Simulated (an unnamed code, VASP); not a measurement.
What r²SCAN cost for CH20O9

The system is a disordered cell of composition CH20O9. A run at the r²SCAN level (30 atoms, 1×1×1 k mesh) took 1.7 min in VASP, with 1 MPI rank on an Intel Xeon 6975P-C (Granite Rapids).

Starting cell: 30 atoms, edges of 6.513 Å, angles of 90°, 9.21 Å³ per atom. Relaxation of the atoms, computed with the unnamed code. Settings: plane waves to 420 eV with PAW; a 1×1×1 k mesh; no spin polarisation. LDA result: gap 4.79 eV.

Another structure of this composition: 30 atoms, edges of 6.736, 6.725 and 6.726 Å, angles of 90°, 10.16 Å³ per atom. Single point with forces, stress and fields on a grid, run with VASP 6.6.1. Settings: plane waves to 580 eV with PAW (C, H, O); a 1×1×1 k mesh; no spin polarisation. r²SCAN took 1.7 min with 1 MPI rank on an Intel Xeon 6975P-C (Granite Rapids). Result: pressure 0.0 GPa, largest force 5.101 eV/Å.

The forces show that the atoms are well away from equilibrium. The time of r²SCAN includes a first step with PBE, which took 25 s. A busy host probably lengthened the run of r²SCAN.

Each step of the r²SCAN run was launched with:
    mpirun -np 1 vasp_gam > vasp.out

Times are wall-clock times, each measured once on a host shared with other jobs, which makes it rough. Gaps lie between the cell's highest filled and lowest empty level on the k mesh. The 1×1×1 mesh is coarse, and a denser one would cost more. Results belong to these settings; their convergence is not shown here.
